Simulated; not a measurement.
# CH6BClF2Si: results and run times by method

CH6BClF2Si has 12 atoms, and is taken here as neutral and with spin multiplicity 1. A run at the CCSD(T)/def2-TZVPP level (292 basis functions) took 3.7 min, on 8 threads of an Arm Neoverse V2.

Neighbour distances include: Si–Cl 2.06 Å, B–F 1.32 to 1.33 Å, B–C 1.55 Å, Si–H 1.48 Å. No bond of normal length joins CH3BF2 and SiH3Cl, which come within 3.10 Å. The geometry need not be a minimum. Single points, run with an electronic-structure code. Hardware for each run: 8 threads of an Arm Neoverse V2.

| Method | Basis | Energy (hartree) | Correlation energy (hartree) | HOMO–LUMO gap (eV) | Wall time | Notes |
| --- | --- | --- | --- | --- | --- | --- |
| BLYP-D4 | def2-TZVPP (292 functions) | −1016.21143 | – | – | 1.4 s |  |
| PBE-D4 | def2-TZVPP (292 functions) | −1015.62736 | – | – | 1.3 s |  |
| B97M-V | def2-TZVPP (292 functions) | −1016.00834 | – | – | 6.5 s |  |
| r²SCAN-D4 | def2-TZVPP (292 functions) | −1016.07899 | – | – | 2.9 s |  |
| HF | STO-3G (44 functions) | −1001.70615 | – | – | 0.10 s |  |
| B3LYP-D4 | def2-TZVPP (292 functions) | −1016.32140 | – | – | 2.1 s |  |
| PBE0-D4 | def2-TZVPP (292 functions) | −1015.71138 | – | 8.94 | 2.5 s |  |
| ωB97M-V | def2-TZVPP (292 functions) | −1016.12473 | – | – | 6.0 s |  |
| B2PLYP | def2-TZVPP (292 functions) | −1015.83932 | – | – | 4.0 s | 14 frozen orbitals |
| MP2 | def2-QZVPP (548 functions) | −1014.90712 | −1.18914 | – | 17 s | 14 frozen orbitals |
| RPA@PBE | def2-TZVPP (292 functions) | −1015.39600 | −1.78543 | – | 4.1 s | 14 frozen orbitals |
| CCSD(T) | def2-TZVPP (292 functions) | −1014.87091 | −1.18682 | – | 3.7 min | 14 frozen orbitals |

At the same numerical settings on the same kind of machine, B2PLYP/def2-TZVPP took about 3.1 times as long as PBE-D4/def2-TZVPP, RPA@PBE/def2-TZVPP about 3.2 times and CCSD(T)/def2-TZVPP about 170 times. No ratio to PBE-D4/def2-TZVPP is drawn for MP2/def2-QZVPP, since the runs differ in settings.

The CCSD(T)/def2-TZVPP run was launched with `dft run in.yaml --threads 8 --pin off --events-out ev --progress --plain --max-ram 19148MiB`.

Each time is the wall time of a single run on a host shared with other jobs, which makes it rough. The program was a development build of December 2026, and later builds may differ in speed. Unless noted, its times include a search for a lower state from other starts. Results belong to these settings; their convergence is not shown here.
